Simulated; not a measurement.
# GaH5O: results and run times by method

GaH5O has 7 atoms, and is taken here as neutral and with spin multiplicity 1. A run at the CCSD(T)/def2-TZVPP level (149 basis functions) needed 13 s, on 4 threads of an Intel Xeon at 2.5 GHz, building on an earlier run. Every run below took under a minute.

Neighbour distances: Ga–O 2.18 Å, Ga–H 1.57 to 1.58 Å, O–H 0.97 Å. Single points, run with an electronic-structure code. Each one ran with 4 threads of an Intel Xeon at 2.5 GHz.

| Method | Basis | Energy (hartree) | Correlation energy (hartree) | HOMO–LUMO gap (eV) | Wall time | Notes |
| --- | --- | --- | --- | --- | --- | --- |
| PBE-D4 | def2-TZVP (109 functions) | −2002.71789 | – | 4.95 | 1.1 s | no search from other starts; started from an earlier run |
| revPBE-D4 | def2-TZVP (109 functions) | −2002.94280 | – | 5.01 | 0.86 s | no search from other starts; started from an earlier run |
| r²SCAN-D4 | def2-TZVP (109 functions) | −2003.05095 | – | 5.88 | 1.7 s | no search from other starts; started from an earlier run |
| HF | STO-3G (28 functions) | −1977.59807 | – | 14.10 | 0.25 s | no search from other starts |
| HSE06-D4 | def2-TZVP (109 functions) | −2002.75814 | – | 6.31 | 1.2 s | no search from other starts; started from an earlier run |
| PBE0-D4 | def2-TZVP (109 functions) | −2002.76321 | – | 7.08 | 1.6 s | started from an earlier run |
| r²SCANh-D4 | def2-TZVP (109 functions) | −2003.03571 | – | 6.61 | 2.2 s | no search from other starts; started from an earlier run |
| PBE-QIDH | def2-TZVP (109 functions) | −2002.41166 | – | – | 1.9 s | 10 frozen orbitals; no search from other starts; started from an earlier run |
| MP2 | def2-TZVP (109 functions) | −2001.53448 | −0.49478 | – | 1.3 s | 10 frozen orbitals; no search from other starts; started from an earlier run |
| RPA@PBE | def2-TZVP (109 functions) | −2001.79435 | −0.79704 | – | 1.8 s | 10 frozen orbitals; no search from other starts; started from an earlier run |
| CCSD(T) | def2-TZVPP (149 functions) | −2001.58918 | −0.54603 | – | 13 s | 10 frozen orbitals; no search from other starts; started from an earlier run |

No ratio to PBE-D4/def2-TZVP is drawn for the higher levels, because of different settings or a start from an earlier run.

The CCSD(T)/def2-TZVPP run was launched with `dft run in.yaml --threads 4 --pin off --events-out ev --progress --plain --max-ram 3916MiB`.

Times are wall-clock times, each measured once on a shared host, where other jobs can slow it. The times of the program are those of a development build of December 2026. Unless noted, its times include a search for a lower state from other starts. Results belong to these settings; their convergence is not shown here.
